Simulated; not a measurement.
# BSi3H9O2 at 2 levels of theory: results, times and hardware

BSi3H9O2 (SMILES B[SiH](O[SiH3])O[SiH3]) has 15 atoms, and is taken here as neutral and with spin multiplicity 3, which need not be its ground state. A run at the CCSD(T)/def2-SVP level (141 basis functions) needed 80 s, on 4 threads of an Arm Neoverse V1.

Neighbour distances: Si–O 1.64 to 1.67 Å, B–Si 2.06 Å, Si–H 1.49 Å, B–H 1.20 to 1.23 Å. Single points, computed with an electronic-structure code. Settings: unrestricted. Hardware for each run: 4 threads of an Arm Neoverse V1.
- MP2 (def2-TZVPP, 345 functions; 18 frozen orbitals): 14 s; energy −1047.55971 hartree, correlation energy −0.92366 hartree
- CCSD(T) (def2-SVP, 141 functions; 18 frozen orbitals): 80 s; energy −1046.91134 hartree, correlation energy −0.82335 hartree

No cost ratio is given, since the runs differ in settings.

The CCSD(T)/def2-SVP run was launched with `dft run input.yaml --threads 4 --pin off --max-ram 7830MiB --events-out events.jsonl --progress --plain --runs-dir runs`.

Times are wall-clock times, each measured once on a host shared with other jobs, which makes it rough. The times of the program are those of a development build of December 2026. Unless noted, its times include a search for a lower state from other starts. Results belong to these settings; their convergence is not shown here.
